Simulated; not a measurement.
# Timings for BH3OCl: PBE, CCSD(T) and more

BH3OCl has 6 atoms, and is taken here with a charge of +1 and with spin multiplicity 1. A run at the CCSD(T)/def2-TZVPP level (146 basis functions) needed 9.5 s, on 2 threads of an Arm Neoverse V2. Every run below took under ten seconds.

Neighbour distances: B–Cl 1.66 Å, B–O 1.29 Å, O–H 0.97 Å. No bond of normal length joins BHOCl, H and H, which come within 0.78 Å. Single points, computed with an electronic-structure code. Settings: def2-TZVPP (146 functions). Each run used 2 threads of an Arm Neoverse V2.

| Method | Energy (hartree) | Correlation energy (hartree) | HOMO–LUMO gap (eV) | Wall time | Notes |
| --- | --- | --- | --- | --- | --- |
| PBE-D4 | −561.55543 | – | – | 0.95 s |  |
| r²SCAN-D4 | −561.77935 | – | – | 2.2 s |  |
| B3LYP-D4 | −561.88789 | – | – | 1.2 s |  |
| PBE0-D4 | −561.59524 | – | 9.26 | 1.2 s |  |
| ωB97M-V | −561.79877 | – | – | 4.1 s |  |
| CCSD(T) | −561.17564 | −0.58136 | – | 9.5 s | 7 frozen orbitals |

With matching settings and hardware, ωB97M-V took about 1.9 times as long as r²SCAN-D4, and CCSD(T) about 4.4 times.

The CCSD(T) run was launched with `dft run in.yaml --threads 2 --pin off --events-out ev --progress --plain --max-ram 4352MiB`.

Times are wall-clock times, each measured once on a host shared with other jobs, which makes it rough. The times of the program are those of a development build of December 2026. Unless noted, its times include a search for a lower state from other starts. Results belong to these settings; their convergence is not shown here.
